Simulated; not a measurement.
# CH3AlCl2O at 12 levels of theory: results, times and hardware

CH3AlCl2O has 8 atoms, and is taken here as neutral and with spin multiplicity 1. A run at the CCSD(T)/def2-TZVPP level (230 basis functions) finished in 99 s, on 4 threads of an Arm Neoverse V1. Every run below took under five minutes.

Neighbour distances include: Al–Cl 2.09 to 2.10 Å, Al–O 1.93 Å, Al–C 1.92 Å, C–O 1.53 Å. Single points, computed with an electronic-structure code. Each run used 4 threads of an Arm Neoverse V1.

| Method | Basis | Energy (hartree) | Correlation energy (hartree) | HOMO–LUMO gap (eV) | Wall time | Notes |
| --- | --- | --- | --- | --- | --- | --- |
| BLYP-D4 | def2-TZVPP (230 functions) | −1278.16753 | – | – | 1.9 s |  |
| PBE-D4 | def2-TZVPP (230 functions) | −1277.54841 | – | – | 2.0 s |  |
| B97M-V | def2-TZVPP (230 functions) | −1277.87359 | – | – | 9.5 s |  |
| r²SCAN-D4 | def2-TZVPP (230 functions) | −1278.04836 | – | – | 4.5 s |  |
| HF | STO-3G (40 functions) | −1261.36387 | – | – | 0.15 s |  |
| B3LYP-D4 | def2-TZVPP (230 functions) | −1278.25427 | – | – | 2.9 s |  |
| PBE0-D4 | def2-TZVPP (230 functions) | −1277.65143 | – | 7.73 | 3.3 s |  |
| ωB97M-V | def2-TZVPP (230 functions) | −1278.09295 | – | – | 9.0 s |  |
| B2PLYP | def2-TZVPP (230 functions) | −1277.73232 | – | – | 5.5 s | 17 frozen orbitals |
| MP2 | def2-QZVPP (414 functions) | −1276.59794 | −0.93562 | – | 17 s | 17 frozen orbitals |
| RPA@PBE | def2-TZVPP (230 functions) | −1276.95750 | −1.38991 | – | 4.6 s | 17 frozen orbitals |
| CCSD(T) | def2-TZVPP (230 functions) | −1276.56680 | −0.94236 | – | 99 s | 17 frozen orbitals |

At the same numerical settings on the same kind of machine, B2PLYP/def2-TZVPP took about 2.7 times as long as PBE-D4/def2-TZVPP, RPA@PBE/def2-TZVPP about 2.3 times and CCSD(T)/def2-TZVPP about 49 times. No ratio to PBE-D4/def2-TZVPP is drawn for MP2/def2-QZVPP, since the runs differ in settings.

The CCSD(T)/def2-TZVPP run was launched with `dft run in.yaml --threads 4 --pin off --events-out ev --progress --plain --max-ram 9574MiB`.

Each time is the wall time of a single run on a shared host, where other jobs can slow it. The times of the program are those of a development build of December 2026. Unless noted, its times include a search for a lower state from other starts. Results belong to these settings; their convergence is not shown here.
